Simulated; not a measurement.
# How long does CCSD(T) take for As2N2H4?

As2N2H4 has 8 atoms, and is taken here as neutral and with spin multiplicity 1. A run at the CCSD(T)/def2-TZVPP level (214 basis functions) took 2.5 min, on 4 threads of an Arm Neoverse V1. Every run below took under five minutes.

Neighbour distances: As–As 2.76 Å, As–N 1.88 Å, As–H 1.55 Å, N–H 1.01 Å. Single points, run with an electronic-structure code. Each run used 4 threads of an Arm Neoverse V1.

| Method | Basis | Energy (hartree) | Correlation energy (hartree) | HOMO–LUMO gap (eV) | Dipole (D) | Wall time | Notes |
| --- | --- | --- | --- | --- | --- | --- | --- |
| BLYP-D4 | def2-TZVPP (214 functions) | −4583.76708 | – | 3.22 | – | 2.0 s |  |
| revPBE-D4 | def2-TZVPP (214 functions) | −4583.32438 | – | 3.28 | – | 2.0 s |  |
| B97M-V | def2-TZVPP (214 functions) | −4582.84591 | – | 3.82 | – | 8.5 s |  |
| r²SCAN-D4 | def2-TZVPP (214 functions) | −4583.61062 | – | 3.66 | 0.80 | 5.0 s | also forces |
| BHLYP-D4 | def2-TZVPP (214 functions) | −4583.59376 | – | 7.22 | – | 3.4 s |  |
| HSE06-D4 | def2-TZVPP (214 functions) | −4583.02221 | – | 4.58 | – | 3.6 s |  |
| PBE0-D4 | def2-TZVPP (214 functions) | −4583.02440 | – | 5.36 | – | 3.3 s |  |
| B2PLYP | def2-TZVPP (214 functions) | −4582.85850 | – | – | – | 5.5 s | 20 frozen orbitals |
| MP2 | def2-QZVPP (412 functions) | −4581.29030 | −1.54825 | – | – | 22 s | 20 frozen orbitals |
| RPA@PBE | def2-TZVPP (214 functions) | −4581.04112 | −1.46996 | – | – | 4.8 s | 20 frozen orbitals |
| CCSD(T) | def2-TZVPP (214 functions) | −4580.65421 | −1.00852 | – | – | 2.5 min | 20 frozen orbitals |

With matching settings and hardware, B2PLYP/def2-TZVPP took about 2.7 times as long as BLYP-D4/def2-TZVPP, RPA@PBE/def2-TZVPP about 2.4 times and CCSD(T)/def2-TZVPP about 75 times. No ratio to BLYP-D4/def2-TZVPP is drawn for r²SCAN-D4/def2-TZVPP or MP2/def2-QZVPP, since the runs differ in settings.

The CCSD(T)/def2-TZVPP run was launched with `dft run in.yaml --threads 4 --pin off --events-out ev --progress --plain --max-ram 10444MiB`.

Times are wall-clock times, each measured once on a shared host, where other jobs can slow it. The program was a development build of December 2026, and later builds may differ in speed. Unless noted, its times include a search for a lower state from other starts. The results hold for the settings shown, and need not be converged.
